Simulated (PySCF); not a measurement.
# Ce2O3: results and run times by method

Ce2O3 has 5 atoms, and is taken here as neutral and with spin multiplicity 1. A run at the B3LYP level (108 basis functions) finished in 13 s in PySCF, on 2 threads of an Intel Xeon Platinum 8259CL (Cascade Lake), building on an earlier run. Every run below took under a minute.

Neighbour distances: Ce–Ce 4.27 Å, Ce–O 1.93 to 2.18 Å. Single points with forces, run with PySCF 2.14.0. Settings: Ce lcecp-1-SVP with ECP47, O def2-SVP (108 functions); density fitting; one f electron in the core, outside the multiplicity; started from an earlier run. Each one ran with 2 threads of an Intel Xeon Platinum 8259CL (Cascade Lake).
- BLYP: 14 s; energy −290.05824 hartree, HOMO–LUMO gap 1.81 eV, dipole 11.47 D
- r²SCAN: 21 s; energy −290.04306 hartree, HOMO–LUMO gap 2.55 eV, dipole 12.12 D
- B3LYP: 13 s; energy −290.13850 hartree, HOMO–LUMO gap 3.28 eV, dipole 12.43 D
- CAM-B3LYP: 17 s; energy −289.96397 hartree, HOMO–LUMO gap 5.59 eV, dipole 13.14 D

No ratio to BLYP is drawn for r²SCAN, B3LYP or CAM-B3LYP, because of a start from an earlier run.

The B3LYP run was launched with `OMP_NUM_THREADS=2 python run.py`.

Each time is the wall time of a single run on a host shared with other jobs, which makes it rough. Results belong to these settings; their convergence is not shown here.
